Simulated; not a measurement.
# CH3FOSn: results and run times by method

CH3FOSn (SMILES [F][Sn-]1[CH2][OH+]1) has 7 atoms, and is taken here as neutral and with spin multiplicity 1. A run at the CCSD(T)/def2-TZVP level (161 basis functions) finished in 3.2 min, on 2 threads of an AMD EPYC (Zen 3). Every run below took under five minutes.

Neighbour distances include: Sn–F 2.00 Å, Sn–O 2.44 Å, Sn–C 2.20 Å, C–O 1.45 Å. Single points, computed with an electronic-structure code. Settings: core potential. Each run used 2 threads of an AMD EPYC (Zen 3).
- PBE0 (def2-TZVPD, 200 functions; also forces): 21 s; energy −429.17462 hartree, HOMO–LUMO gap 4.32 eV, dipole 2.30 D
- CCSD(T) (def2-TZVP, 161 functions; 7 frozen orbitals): 3.2 min; energy −428.37401 hartree, correlation energy −1.00973 hartree

No ratio is drawn from the two times, since the runs differ in settings.

Another geometry was used too. Neighbour distances include: Sn–F 2.07 Å, Sn–O 2.45 Å, Sn–C 2.26 Å, C–O 1.48 Å. Single point, computed with an electronic-structure code. Settings: def2-SVP (83 functions); no search from other starts; core potential. r²SCAN-D4 took 4.2 s on 2 threads of an AMD EPYC (Zen 3). Result: energy −429.08752 hartree.

The CCSD(T)/def2-TZVP run was launched with `dft run input.yaml --threads 2 --pin off --max-ram 4350MiB --events-out events.jsonl --progress --plain --runs-dir runs`.

Each time is the wall time of a single run on a shared host, where other jobs can slow it. The times of the program are those of a development build of December 2026. Unless noted, its times include a search for a lower state from other starts. Results belong to these settings; their convergence is not shown here.
